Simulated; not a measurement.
# The cost of calculations on C2H6AlB

C2H6AlB has 10 atoms, and is taken here as neutral and with spin multiplicity 1. A run at the CCSD(T)/def2-TZVPP level (219 basis functions) needed 68 s, on 2 threads of an Arm Neoverse V2. Every run below took under five minutes.

Neighbour distances include: C–C 1.34 Å, B–C 1.45 to 1.50 Å, Al–H 1.59 to 1.60 Å, C–H 1.08 Å. No bond of normal length joins C2H3B and AlH3, which come within 2.39 Å. Single points, run with an electronic-structure code. Settings: def2-TZVPP (219 functions). Each run used 2 threads of an Arm Neoverse V2.

| Method | Energy (hartree) | Correlation energy (hartree) | HOMO–LUMO gap (eV) | Wall time | Notes |
| --- | --- | --- | --- | --- | --- |
| PBE-D4 | −346.75316 | – | – | 2.5 s |  |
| r²SCAN-D4 | −346.94973 | – | – | 5.5 s |  |
| B3LYP-D4 | −347.09286 | – | – | 2.9 s |  |
| PBE0-D4 | −346.79676 | – | 6.25 | 3.3 s |  |
| ωB97M-V | −346.96980 | – | – | 10 s |  |
| CCSD(T) | −346.35734 | −0.57231 | – | 68 s | 8 frozen orbitals |

With matching settings and hardware, r²SCAN-D4 took about 2.2 times as long as PBE-D4, ωB97M-V about 4.1 times and CCSD(T) about 28 times.

The CCSD(T) run was launched with `dft run in.yaml --threads 2 --pin off --events-out ev --progress --plain --max-ram 4352MiB`.

Times are wall-clock times, each measured once on a host shared with other jobs, which makes it rough. The times of the program are those of a development build of December 2026. Unless noted, its times include a search for a lower state from other starts. Results belong to these settings; their convergence is not shown here.
